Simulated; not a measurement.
InGaH2F at 2 levels of theory: results, times and hardware

InGaH2F has 5 atoms, and is taken here with a charge of +1 and with spin multiplicity 1. A run at the r²SCAN-D4/def2-SVP level (82 basis functions) took 5.4 s, on 1 thread of an AMD EPYC (Zen 3). Every run below took under ten seconds.

Neighbour distances: Ga–F 1.91 Å, Ga–H 1.54 Å. No bond of normal length joins GaH2F and In, which come within 2.53 Å. Single points, run with an electronic-structure code. Each run used 1 thread of an AMD EPYC (Zen 3).

Method     Basis                    Energy (hartree)  HOMO–LUMO gap (eV)  Wall time  Notes
r²SCAN-D4  def2-SVP (82 functions)  −2215.55429       5.17                5.4 s      no search from other starts; core potential
HF         STO-3G (52 functions)    −7682.82052       –                   3.0 s

No cost ratio is given, since the runs differ in settings.

The r²SCAN-D4/def2-SVP run was launched with:
    dft run input.yaml --threads 1 --pin off --max-ram 2610MiB --events-out events.jsonl --progress --plain --runs-dir runs

Times are wall-clock times, each measured once on a host shared with other jobs, which makes it rough. The times of the program are those of a development build of December 2026. Unless noted, its times include a search for a lower state from other starts. The results hold for the settings shown, and need not be converged.
